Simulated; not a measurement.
# What r²SCAN and CCSD(T) cost for C5H3BrN2

C5H3BrN2 (SMILES C#Cc1cc(Br)[nH]n1) has 11 atoms, and is taken here as neutral and with spin multiplicity 1. A run at the CCSD(T)/def2-SVP level (145 basis functions) finished in 1.7 min, on 2 threads of an Intel Xeon at 2.5 GHz (Skylake/Cascade Lake). Every run below took under five minutes.

Neighbour distances include: C–Br 1.87 Å, N–N 1.33 Å, C–N 1.34 to 1.36 Å, C–C 1.21 to 1.43 Å. Single points, computed with an electronic-structure code. Each run used 2 threads of an Intel Xeon at 2.5 GHz (Skylake/Cascade Lake).

| Method | Basis | Energy (hartree) | Correlation energy (hartree) | Wall time | Notes |
| --- | --- | --- | --- | --- | --- |
| MP2 | def2-TZVPP (307 functions) | −2873.85171 | −1.44763 | 38 s | 16 frozen orbitals |
| CCSD(T) | def2-SVP (145 functions) | −2873.01567 | −1.26645 | 1.7 min | 16 frozen orbitals |

No ratio is drawn from the two times, since the runs differ in settings.

Another geometry was used too. Neighbour distances include: C–Br 1.87 Å, N–N 1.33 Å, C–N 1.33 to 1.35 Å, C–C 1.20 to 1.42 Å. Single point, run with an electronic-structure code. Settings: def2-SVP (145 functions); no search from other starts. r²SCAN-D4 took 6.0 s on 2 threads of an Intel Xeon at 2.5 GHz (Skylake/Cascade Lake). Result: energy −2875.18860 hartree, HOMO–LUMO gap 4.91 eV.

The CCSD(T)/def2-SVP run was launched with `dft run input.yaml --threads 2 --pin off --max-ram 5220MiB --events-out events.jsonl --progress --plain --runs-dir runs`.

Each time is the wall time of a single run on a host shared with other jobs, which makes it rough. The times of the program are those of a development build of December 2026. Unless noted, its times include a search for a lower state from other starts. The results hold for the settings shown, and need not be converged.
